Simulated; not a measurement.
# What PBE and r²SCAN cost for MgSi47O96

The system is a supercell of composition MgSi47O96 with a charge of −1 per cell. A run at the r²SCAN level (144 atoms, 1×1×1 k mesh) finished in 80 s, on 8 threads of an Intel Xeon Platinum 8488C (Sapphire Rapids).

Cell: 144 atoms, edges of 11.362, 14.372 and 14.189 Å, angles of 90°, 90° and 108.4°, 15.27 Å³ per atom. Single points with forces, run with an electronic-structure code. Settings: a 1×1×1 k mesh; spin-polarised; total moment held. Each one ran with 8 threads of an Intel Xeon Platinum 8488C (Sapphire Rapids).

| Method | Basis | Gap (eV) | Largest force (eV/Å) | Net moment (μB) | Wall time | Notes |
| --- | --- | --- | --- | --- | --- | --- |
| PBE | PAW (an earlier set), 420 eV | 0.15 | 0.022 | 1.00 | 19 s | started from an earlier run |
| r²SCAN | PAW (an earlier set), 500 eV | 0.20 | 0.410 | 1.00 | 80 s |  |

No cost ratio is given, since the runs differ in settings.

The r²SCAN run was launched with `dft run input.yaml --threads 8 --pin off --max-ram 19783MiB --backend cpu --events-out ev --progress --plain --runs-dir out`.

Each time is the wall time of a single run on a shared host, where other jobs can slow it. The times of the program are those of a development build of December 2026. With spin, its times can include a search for a lower state. Gaps lie between the cell's highest filled and lowest empty level on the k mesh. Results belong to these settings; their convergence is not shown here.
